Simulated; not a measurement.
How long does CCSD(T) take for C3H9O2Sb?

C3H9O2Sb (SMILES C[O][Sb]([CH3])[O]C) has 15 atoms, and is taken here as neutral and with spin multiplicity 1. A run at the CCSD(T)/def2-TZVPP level (331 basis functions) finished in 20 s, on one NVIDIA H100 GPU and 2 threads of an AMD EPYC 7R13 (Zen 3). Every run below took under a minute.

Neighbour distances: Sb–O 1.96 to 1.97 Å, C–Sb 2.14 Å, C–O 1.41 Å, C–H 1.09 to 1.10 Å. Single points, run with an electronic-structure code. Settings: core potential. Each run used one NVIDIA H100 GPU and 2 threads of an AMD EPYC 7R13 (Zen 3).

Method     Basis                       Energy (hartree)  Correlation energy (hartree)  HOMO–LUMO gap (eV)  Dipole (D)  Wall time  Notes
PBE-D4     def2-TZVPP (331 functions)  −510.23905        –                             4.63                0.80        8.5 s      also forces
r²SCAN-D4  def2-TZVPP (331 functions)  −510.50807        –                             5.13                0.84        7.5 s      also forces
B3LYP-D4   def2-TZVPP (331 functions)  −510.67053        –                             6.18                0.87        12 s       also forces
PBE0-D4    def2-TZVPP (331 functions)  −510.26330        –                             6.60                –           11 s
ωB97X-V    def2-TZVPP (331 functions)  −510.45668        –                             10.76               –           6.0 s
B2PLYP     def2-TZVPP (331 functions)  −510.13901        –                             –                   –           12 s       9 frozen orbitals
MP2        def2-QZVPP (637 functions)  −509.63343        −1.67376                      –                   –           11 s       9 frozen orbitals
CCSD(T)    def2-TZVPP (331 functions)  −509.38440        −1.44169                      –                   –           20 s       9 frozen orbitals

No ratio to PBE-D4/def2-TZVPP is drawn for the higher levels, because of different settings or a GPU on a shared host.

The CCSD(T)/def2-TZVPP run was launched with:
    dft run in.yaml --threads 2 --pin off --events-out ev --progress --plain --max-ram 32768MiB --backend cuda --devices 0, --max-vram 18GiB

Each time is the wall time of a single run on a shared host, where other jobs can slow it. Other jobs may have used the GPU too. The times of the program are those of a development build of December 2026. Unless noted, its times include a search for a lower state from other starts. Results belong to these settings; their convergence is not shown here.
